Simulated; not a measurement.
# What PBE and r²SCAN cost for SnP2Se4

The system is a crystal of composition SnP2Se4. A run at the r²SCAN level (7 atoms, 12×12×12 k mesh) needed 2.7 min, on 1 thread of an Intel Xeon Platinum 8259CL (Cascade Lake). Every run below took under five minutes.

Cell: 7 atoms, space group R-3m, edges of 13.878 Å, angles of 15.7°, 24.41 Å³ per atom. Single points with forces and stress, computed with an electronic-structure code. Settings: no spin polarisation.
- PBE (plane waves to 420 eV with PAW; 6×6×6 mesh): 4.7 s on 4 threads of an Intel Xeon Platinum 8259CL (Cascade Lake); gap 0.50 eV, pressure −0.1 GPa, largest force 0.115 eV/Å
- r²SCAN (plane waves to 500 eV with PAW; 12×12×12 mesh): 2.7 min on 1 thread of an Intel Xeon Platinum 8259CL (Cascade Lake); gap 0.53 eV, pressure −1.0 GPa, largest force 0.170 eV/Å

No cost ratio is given, since the runs differ in hardware and settings.

The r²SCAN run was launched with `dft run input.yaml --threads 1 --pin off --max-ram 2560MiB --backend cpu --events-out ev --progress --plain --runs-dir out`.

Times are wall-clock times, each measured once on a shared host, where other jobs can slow it. The program was a development build of December 2026, and later builds may differ in speed. Gaps are read on the k mesh, which can miss the band edges. The results hold for the settings shown, and need not be converged.
